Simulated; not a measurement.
How long does r²SCAN take for CH2AlS2?

CH2AlS2 (SMILES S=[C]1[AlH2-][S]1) has 6 atoms, and is taken here with a charge of −1 and with spin multiplicity 1. A run at the r²SCAN-D4/def2-SVPD level (114 basis functions) needed 1.8 s, on 2 threads of an Arm Neoverse V1. Every run below took under ten seconds.

Neighbour distances: Al–S 2.25 Å, C–S 1.64 to 1.82 Å, Al–C 1.98 Å, Al–H 1.56 Å. Single points, computed with an electronic-structure code. Each run used 2 threads of an Arm Neoverse V1.

Method     Basis                      Energy (hartree)  Wall time  Notes
r²SCAN-D4  def2-SVPD (114 functions)  −1077.75115       1.8 s      no search from other starts
HF         STO-3G (34 functions)      −1063.77795       0.12 s

No ratio is drawn from the two times, since the runs differ in settings.

The r²SCAN-D4/def2-SVPD run was launched with:
    dft run input.yaml --threads 2 --pin off --max-ram 4350MiB --events-out events.jsonl --progress --plain --runs-dir runs

Each time is the wall time of a single run on a host shared with other jobs, which makes it rough. The times of the program are those of a development build of December 2026. Unless noted, its times include a search for a lower state from other starts. The results hold for the settings shown, and need not be converged.
